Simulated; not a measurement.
# How long does HSE06 take for Li3SbS4?

The system is a crystal of composition Li3SbS4. A run at the HSE06 level (8 atoms, 4×4×4 k mesh) needed 3.6 min, on 4 threads of an Arm Neoverse N1. Every run below took under five minutes.

Cell: 8 atoms, space group I-42m, edges of 6.767 Å, angles of 130.6°, 130.6° and 72.4°, 21.82 Å³ per atom. Single points with forces, stress and bands on a path, computed with an electronic-structure code. Settings: no spin polarisation. Hardware for each run: 4 threads of an Arm Neoverse N1.
- PBE (plane waves to 420 eV with PAW; 6×6×6 mesh; also fields on a grid): 17 s; gap 2.26 eV, pressure 1.2 GPa, largest force 0.282 eV/Å
- r²SCAN (plane waves to 500 eV with PAW; 6×6×6 mesh): 19 s; gap 2.64 eV, pressure 0.0 GPa, largest force 0.002 eV/Å
- HSE06 (plane waves to 420 eV with PAW; 4×4×4 mesh): 3.6 min; gap 3.33 eV, pressure −0.3 GPa, largest force 0.118 eV/Å
- PBE0 (plane waves to 420 eV with PAW; 4×4×4 mesh): 3.6 min; gap 4.05 eV, pressure −0.4 GPa, largest force 0.139 eV/Å

No ratio to PBE is drawn for r²SCAN, HSE06 or PBE0, since the runs differ in settings.

Starting cell: 8 atoms, space group I-42m, edges of 6.766 Å, angles of 130.8°, 130.8° and 72.1°, 21.66 Å³ per atom. Relaxations of cell and atoms, computed with an electronic-structure code. Settings: no spin polarisation.
- PBE (plane waves to 420 eV with PAW; 8×8×8 mesh): 41 s on 4 threads of an Arm Neoverse V1; relaxed volume 22.24 Å³/atom, gap 2.11 eV
- r²SCAN (plane waves to 500 eV with PAW; 6×6×6 mesh): 24 s on 2 threads of an Intel Xeon 6975P-C (Granite Rapids); relaxed volume 21.75 Å³/atom, gap 2.64 eV

No ratio is drawn from the two times, since the runs differ in hardware and settings.

The HSE06 run was launched with `dft run input.yaml --threads 4 --pin off --max-ram 5529MiB --backend cpu --events-out ev --progress --plain --runs-dir out`.

Times are wall-clock times, each measured once on a host shared with other jobs, which makes it rough. The program was a development build of December 2026, and later builds may differ in speed. Gaps are read on the k mesh, which can miss the band edges. The results hold for the settings shown, and need not be converged.
